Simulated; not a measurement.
# La3I: results and run times by method

The system is a crystal of composition La3I. A run at the r²SCAN level (4 atoms, 12×12×4 k mesh) needed 17 s, on 1 thread of an AMD EPYC 9R45 (Zen 5).

Cell: 4 atoms, space group P-3m1, edges of 3.883, 3.883 and 11.138 Å, angles of 90°, 90° and 120°, 36.36 Å³ per atom. Single points with forces and stress, run with an electronic-structure code. Settings: a 12×12×4 k mesh; no spin polarisation. Hardware for each run: 1 thread of an AMD EPYC 9R45 (Zen 5).
- PBE (plane waves to 420 eV with PAW; also bands on a path, DOS, Bader charges, populations and fields on a grid): 38 s; no gap, pressure 0.0 GPa, largest force 0.001 eV/Å
- r²SCAN (plane waves to 500 eV with PAW): 17 s; no gap, pressure 0.3 GPa, largest force 0.028 eV/Å

No ratio is drawn from the two times, since the runs differ in settings.

The r²SCAN run was launched with `dft run input.yaml --threads 1 --pin off --max-ram 2560MiB --backend cpu --events-out ev --progress --plain --runs-dir out`.

Each time is the wall time of a single run on a host shared with other jobs, which makes it rough. The times of the program are those of a development build of December 2026. The results hold for the settings shown, and need not be converged.
